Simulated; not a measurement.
# How long does CCSD(T) take for Si2NH6SCl?

Si2NH6SCl (SMILES S[SiH2]N[SiH2]Cl) has 11 atoms, and is taken here as neutral and with spin multiplicity 1. A run at the CCSD(T)/def2-SVP level (116 basis functions) needed 6.9 s, on 2 threads of an Intel Xeon 6975P-C (Granite Rapids). Every run below took under ten seconds.

Neighbour distances include: Si–Cl 2.08 Å, Si–S 2.14 Å, Si–N 1.73 to 1.74 Å, S–H 1.35 Å. Single points, computed with an electronic-structure code. Each one ran with 2 threads of an Intel Xeon 6975P-C (Granite Rapids).
- MP2 (def2-TZVPP, 283 functions; 21 frozen orbitals): 6.3 s; energy −1493.88408 hartree, correlation energy −0.82186 hartree
- CCSD(T) (def2-SVP, 116 functions; 21 frozen orbitals): 6.9 s; energy −1493.19334 hartree, correlation energy −0.70924 hartree

No ratio is drawn from the two times, since the runs differ in settings.

Another geometry was used too. Neighbour distances include: Si–Cl 2.00 Å, Si–S 2.15 Å, Si–N 1.73 Å, S–H 1.32 Å. Single point, computed with an electronic-structure code. Settings: def2-SVP (116 functions); no search from other starts. r²SCAN-D4 took 1.7 s on 2 threads of an Intel Xeon 6975P-C (Granite Rapids). Result: energy −1495.22405 hartree, HOMO–LUMO gap 6.18 eV.

The CCSD(T)/def2-SVP run was launched with `dft run input.yaml --threads 2 --pin off --max-ram 5220MiB --events-out events.jsonl --progress --plain --runs-dir runs`.

Times are wall-clock times, each measured once on a shared host, where other jobs can slow it. The times of the program are those of a development build of December 2026. Unless noted, its times include a search for a lower state from other starts. The results hold for the settings shown, and need not be converged.
